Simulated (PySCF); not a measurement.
# C5H7O2: results and run times by method

C5H7O2 (SMILES C=CCC=C([O-])O) has 14 atoms, and is taken here with a charge of −1 and with spin multiplicity 1. A run at the ωB97X-D3(BJ)/ma-def2-TZVP level (287 basis functions) took 38 s in PySCF, on 1 thread of an Intel Xeon Platinum 8259CL (Cascade Lake).

Neighbour distances: C–O 1.25 to 1.41 Å, C–C 1.34 to 1.50 Å, O–H 0.96 Å, C–H 1.09 to 1.11 Å. Single points, run with PySCF 2.14.0 (with in-house routines). Settings: ma-def2-TZVP (287 functions); density fitting. Each run used 1 thread of an Intel Xeon Platinum 8259CL (Cascade Lake).

| Method | Energy (hartree) | HOMO–LUMO gap (eV) | Wall time | Notes |
| --- | --- | --- | --- | --- |
| HF | −343.24755 | 6.47 | 8.7 s |  |
| ωB97X-D3(BJ) | −345.45448 | 6.24 | 38 s | also fields on a grid |

No ratio is drawn from the two times, since the runs differ in settings.

Each time is the wall time of a single run on a host shared with other jobs, which makes it rough. The results hold for the settings shown, and need not be converged.
